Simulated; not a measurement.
# C2H8BNO at 11 levels of theory: results, times and hardware

C2H8BNO (SMILES CN(C)BO) has 13 atoms, and is taken here as neutral and with spin multiplicity 1. A run at the CCSD(T)/def2-TZVPP level (267 basis functions) needed 3.1 min, on 4 threads of an Arm Neoverse V2. Every run below took under five minutes.

Neighbour distances include: C–N 1.44 Å, B–O 1.37 Å, B–N 1.40 Å, O–H 0.96 Å. Single points, computed with an electronic-structure code. Each one ran with 4 threads of an Arm Neoverse V2.

| Method | Basis | Energy (hartree) | Correlation energy (hartree) | HOMO–LUMO gap (eV) | Dipole (D) | Wall time | Notes |
| --- | --- | --- | --- | --- | --- | --- | --- |
| LDA | def2-TZVPP (267 functions) | −233.99413 | – | 5.64 | – | 1.1 s |  |
| BLYP-D4 | def2-TZVPP (267 functions) | −235.95380 | – | 5.59 | – | 1.9 s |  |
| B97M-V | def2-TZVPP (267 functions) | −236.00877 | – | 6.31 | – | 8.5 s |  |
| r²SCAN-D4 | def2-TZVPP (267 functions) | −235.89435 | – | 6.35 | 0.43 | 4.2 s | also forces |
| HSE06-D4 | def2-TZVPP (267 functions) | −235.74270 | – | 7.10 | – | 2.5 s |  |
| PBE0-D4 | def2-TZVPP (267 functions) | −235.75643 | – | 7.87 | – | 2.3 s |  |
| ωB97X-V | def2-TZVPP (267 functions) | −235.95880 | – | 12.03 | – | 7.0 s |  |
| PBE-QIDH | def2-TZVPP (267 functions) | −235.71948 | – | – | – | 5.5 s | 5 frozen orbitals |
| MP2 | def2-QZVPP (525 functions) | −235.55019 | −0.96929 | – | – | 24 s | 5 frozen orbitals |
| RPA@PBE | def2-TZVPP (267 functions) | −235.99945 | −1.48168 | – | – | 5.5 s | 5 frozen orbitals |
| CCSD(T) | def2-TZVPP (267 functions) | −235.55156 | −0.98222 | – | – | 3.1 min | 5 frozen orbitals |

On like hardware and at like settings, PBE-QIDH/def2-TZVPP took about 5.0 times as long as LDA/def2-TZVPP, RPA@PBE/def2-TZVPP about 5.0 times and CCSD(T)/def2-TZVPP about 170 times. No ratio to LDA/def2-TZVPP is drawn for r²SCAN-D4/def2-TZVPP or MP2/def2-QZVPP, since the runs differ in settings.

The CCSD(T)/def2-TZVPP run was launched with `dft run in.yaml --threads 4 --pin off --events-out ev --progress --plain --max-ram 10444MiB`.

Times are wall-clock times, each measured once on a host shared with other jobs, which makes it rough. The program was a development build of December 2026, and later builds may differ in speed. Unless noted, its times include a search for a lower state from other starts. Results belong to these settings; their convergence is not shown here.
